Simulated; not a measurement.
# How long does r²SCAN take for AlSiNH3Cl?

AlSiNH3Cl has 7 atoms, and is taken here as neutral and with spin multiplicity 1. A run at the r²SCAN-D4/def2-SVP level (83 basis functions) finished in 0.76 s, on 2 threads of an Intel Xeon 6975P-C (Granite Rapids). Every run below took under ten seconds.

Neighbour distances include: Si–Cl 2.48 Å, Al–Cl 2.15 Å, Al–Si 2.83 Å, Si–N 1.67 Å. Single points, computed with an electronic-structure code. Each one ran with 2 threads of an Intel Xeon 6975P-C (Granite Rapids).
- r²SCAN-D4 (def2-SVP, 83 functions; no search from other starts): 0.76 s; energy −1048.28285 hartree, HOMO–LUMO gap 3.54 eV
- HF (STO-3G, 35 functions): 0.10 s; energy −1034.78702 hartree

No cost ratio is given, since the runs differ in settings.

The r²SCAN-D4/def2-SVP run was launched with `dft run input.yaml --threads 2 --pin off --max-ram 4350MiB --events-out events.jsonl --progress --plain --runs-dir runs`.

Times are wall-clock times, each measured once on a shared host, where other jobs can slow it. The times of the program are those of a development build of December 2026. Unless noted, its times include a search for a lower state from other starts. Results belong to these settings; their convergence is not shown here.
